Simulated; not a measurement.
What PBE and B2PLYP cost for C6H5F2

C6H5F2 (SMILES FC1=CC=CC[C+]1F) has 13 atoms, and is taken here with a charge of +1 and with spin multiplicity 1. A run at the B2PLYP/def2-TZVPP level needed 40 s, on 4 threads of an AMD EPYC (Zen 3). Every run below took under a minute.

Neighbour distances: C–F 1.29 to 1.31 Å, C–C 1.36 to 1.46 Å, C–H 1.08 to 1.11 Å. Single points, run with an electronic-structure code. Settings: def2-TZVPP. Hardware for each run: 4 threads of an AMD EPYC (Zen 3).

Method     Energy (hartree)  Wall time  Notes
LDA        −427.79503        9.4 s
PBE-D4     −430.71184        15 s
r²SCAN-D4  −430.97126        19 s
B3LYP-D4   −431.20165        17 s
PBE0-D4    −430.72395        16 s
ωB97M-V    −431.04027        38 s
B2PLYP     −430.86824        40 s       8 frozen orbitals

With matching settings and hardware, r²SCAN-D4 took about 1.3 times as long as PBE-D4, ωB97M-V about 2.6 times and B2PLYP about 2.7 times.

The B2PLYP run was launched with:
    dft run input.yaml --threads 4 --pin off --max-ram 10240MiB --backend cpu --events-out ev --progress --plain --runs-dir out

Each time is the wall time of a single run on a shared host, where other jobs can slow it. The times of the program are those of a development build of December 2026. Unless noted, its times include a search for a lower state from other starts. The results hold for the settings shown, and need not be converged.
